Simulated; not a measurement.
# C5H6N2Si at 3 levels of theory: results, times and hardware

C5H6N2Si (SMILES C#Cc1[nH]ncc1[SiH3]) has 14 atoms, and is taken here as neutral and with spin multiplicity 1. A run at the CCSD(T)/def2-SVP level (146 basis functions) finished in 74 s, on 2 threads of an Intel Xeon at 2.5 GHz (Skylake/Cascade Lake).

Neighbour distances include: Si–C 1.87 Å, N–N 1.34 Å, C–N 1.34 to 1.38 Å, C–C 1.23 to 1.42 Å. Single points, run with an electronic-structure code. Each one ran with 2 threads of an Intel Xeon at 2.5 GHz (Skylake/Cascade Lake).

| Method | Basis | Energy (hartree) | Correlation energy (hartree) | Wall time | Notes |
| --- | --- | --- | --- | --- | --- |
| MP2 | def2-TZVPP (343 functions) | −591.99067 | −1.30590 | 42 s | 12 frozen orbitals |
| CCSD(T) | def2-SVP (146 functions) | −591.40998 | −1.16412 | 74 s | 12 frozen orbitals |

No cost ratio is given, since the runs differ in settings.

Another geometry was used too. Neighbour distances include: Si–C 1.87 Å, N–N 1.33 Å, C–N 1.32 to 1.36 Å, C–C 1.20 to 1.41 Å. Single point, run with an electronic-structure code. Settings: def2-SVP (146 functions); no search from other starts. r²SCAN-D4 took 5.7 s on 2 threads of an Intel Xeon at 2.5 GHz (Skylake/Cascade Lake). Result: energy −592.53384 hartree, HOMO–LUMO gap 4.47 eV.

The CCSD(T)/def2-SVP run was launched with `dft run input.yaml --threads 2 --pin off --max-ram 5220MiB --events-out events.jsonl --progress --plain --runs-dir runs`.

Each time is the wall time of a single run on a host shared with other jobs, which makes it rough. The program was a development build of December 2026, and later builds may differ in speed. Unless noted, its times include a search for a lower state from other starts. The results hold for the settings shown, and need not be converged.
